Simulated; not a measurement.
# Timings for Ti8TaN6: LDA, r²SCAN and more

The system is a supercell of composition Ti8TaN6. A run at the r²SCAN level (15 atoms, 4×4×4 k mesh) finished in 15 s, on 8 threads of an AMD EPYC 7R43 (Zen 3).

Cell: 15 atoms, edges of 6.006 Å, angles of 60°, 10.21 Å³ per atom. Single points with forces, computed with an electronic-structure code. Settings: a 4×4×4 k mesh; no spin polarisation. Each one ran with 8 threads of an AMD EPYC 7R43 (Zen 3).

| Method | Basis | Gap (eV) | Largest force (eV/Å) | Wall time |
| --- | --- | --- | --- | --- |
| LDA | PAW (an earlier set), 420 eV | none | 0.347 | 8.2 s |
| PBEsol | PAW (an earlier set), 420 eV | none | 0.189 | 8.1 s |
| r²SCAN | PAW (an earlier set), 500 eV | none | 0.335 | 15 s |

No ratio to LDA is drawn for r²SCAN, since the runs differ in settings.

The r²SCAN run was launched with `dft run input.yaml --threads 8 --pin off --max-ram 19783MiB --backend cpu --events-out ev --progress --plain --runs-dir out`.

Each time is the wall time of a single run on a shared host, where other jobs can slow it. The program was a development build of December 2026, and later builds may differ in speed. The results hold for the settings shown, and need not be converged.
